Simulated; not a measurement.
# How long does CCSD(T) take for CH2AlSi?

CH2AlSi has 5 atoms, and is taken here as neutral and with spin multiplicity 2. A run at the CCSD(T)/def2-TZVPP level (143 basis functions) finished in 29 s, on 2 threads of an Arm Neoverse V1.

Neighbour distances: Si–C 1.70 Å, Al–C 1.90 Å, Al–H 1.59 Å. The geometry need not be a minimum. Single points, computed with an electronic-structure code. Settings: def2-TZVPP (143 functions); unrestricted. Hardware for each run: 2 threads of an Arm Neoverse V1.

| Method | Energy (hartree) | Correlation energy (hartree) | Wall time | Notes |
| --- | --- | --- | --- | --- |
| PBE-D4 | −570.78146 | – | 8.5 s |  |
| r²SCAN-D4 | −571.03811 | – | 32 s |  |
| B3LYP-D4 | −571.17300 | – | 6.5 s |  |
| PBE0-D4 | −570.83034 | – | 11 s |  |
| ωB97M-V | −571.06679 | – | 33 s |  |
| CCSD(T) | −570.14476 | −0.34892 | 29 s | 11 frozen orbitals |

No ratio to PBE-D4 is drawn for the higher levels, because of different settings or searches for a lower state. ⟨S²⟩ of the unrestricted determinant reaches 0.91, against 0.75 for a pure spin state.

The CCSD(T) run was launched with `dft run in.yaml --threads 2 --pin off --events-out ev --progress --plain --max-ram 4352MiB`.

Each time is the wall time of a single run on a shared host, where other jobs can slow it. The program was a development build of December 2026, and later builds may differ in speed. Unless noted, its times include a search for a lower state from other starts. The results hold for the settings shown, and need not be converged.
